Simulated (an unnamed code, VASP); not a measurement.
# Timings for K3SbO4: PBE and r²SCAN

The system is a crystal of composition K3SbO4. A run at the r²SCAN level (16 atoms, 4×3×4 k mesh) needed 27 min in VASP, with 1 MPI rank on an Intel Xeon 6975P-C (Granite Rapids).

Starting cell: 16 atoms, space group P2/c, edges of 6.560, 7.358 and 5.668 Å, angles of 90°, 108.5° and 90°, 16.22 Å³ per atom. Relaxation of cell and atoms, run with the unnamed code. Settings: plane waves to 420 eV with PAW; a 4×4×4 k mesh; no spin polarisation; PBE. Result: relaxed volume 16.90 Å³/atom, gap 1.88 eV.

The cell is the same as at the start above. Single point with forces, stress and field gradients, run with VASP 6.6.1. Settings: plane waves to 580 eV with PAW (K_sv, O, Sb); a 4×3×4 k mesh; no spin polarisation. r²SCAN took 27 min with 1 MPI rank on an Intel Xeon 6975P-C (Granite Rapids). Result: gap 2.65 eV, pressure 0.0 GPa, largest force 0.024 eV/Å.

The time of r²SCAN includes a first step with PBE, which took 11 min.

Each step of the r²SCAN run was launched with `mpirun -np 1 vasp_std > vasp.out`.

Each time is the wall time of a single run on a shared host, where other jobs can slow it. Gaps are read on the k mesh, which can miss the band edges. Results belong to these settings; their convergence is not shown here.
